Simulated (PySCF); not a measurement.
# Timings for C5H12BN: PW91 and PBE0

C5H12BN (SMILES NBC1CCCC1) has 19 atoms, and is taken here as neutral and with spin multiplicity 1. An NMR calculation at the PBE0/pcSseg-1 level (179 basis functions) took 24 s in PySCF, on 1 thread of an Intel Xeon 6975P-C (Granite Rapids). Every run below took under a minute.

Neighbour distances include: B–N 1.38 Å, C–C 1.53 to 1.54 Å, B–C 1.59 Å, N–H 1.01 Å. NMR calculations, computed with PySCF 2.14.0 (with in-house routines). Settings: pcSseg-1 (179 functions); density fitting.
- PW91: 31 s on 1 thread of an Arm Neoverse V2; mean C shielding 146.2 ppm, mean H shielding 29.36 ppm, HOMO–LUMO gap 6.56 eV
- PBE0 (also field gradients and fields on a grid): 24 s on 1 thread of an Intel Xeon 6975P-C (Granite Rapids); mean C shielding 153.9 ppm, mean H shielding 29.50 ppm, HOMO–LUMO gap 8.92 eV

No cost ratio is given, since the runs differ in hardware and settings.

Times are wall-clock times, each measured once on a shared host, where other jobs can slow it. The results hold for the settings shown, and need not be converged.
